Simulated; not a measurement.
# The cost of calculations on B2P2

B2P2 has 4 atoms, and is taken here with a charge of +1 and with spin multiplicity 2. A run at the CCSD(T)/def2-TZVPP level (146 basis functions) finished in 23 s, on 4 threads of an Arm Neoverse V2, building on an earlier run. Every run below took under a minute.

Neighbour distances: P–P 2.18 Å, B–P 1.81 to 2.10 Å, B–B 1.57 Å. Single points, run with an electronic-structure code. Settings: unrestricted; no search from other starts; started from an earlier run. Hardware for each run: 4 threads of an Arm Neoverse V2.

| Method | Basis | Energy (hartree) | Correlation energy (hartree) | Wall time | Notes |
| --- | --- | --- | --- | --- | --- |
| BLYP-D4 | def2-TZVP (136 functions) | −732.01112 | – | 1.7 s |  |
| PBE-D4 | def2-TZVP (136 functions) | −731.63077 | – | 1.8 s | also forces |
| r²SCAN-D4 | def2-TZVP (136 functions) | −731.92861 | – | 3.8 s |  |
| BHLYP-D4 | def2-TZVP (136 functions) | −731.97952 | – | 3.1 s |  |
| PBE0-D4 | def2-TZVP (136 functions) | −731.68442 | – | 2.5 s |  |
| CCSD(T) | def2-TZVPP (146 functions) | −730.95069 | −0.47408 | 23 s | 12 frozen orbitals |

No ratio to PBE-D4/def2-TZVP is drawn for the higher levels, since the runs differ in settings.

The CCSD(T)/def2-TZVPP run was launched with `dft run in.yaml --threads 4 --pin off --events-out ev --progress --plain --max-ram 3916MiB`.

Each time is the wall time of a single run on a host shared with other jobs, which makes it rough. The times of the program are those of a development build of December 2026. Results belong to these settings; their convergence is not shown here.
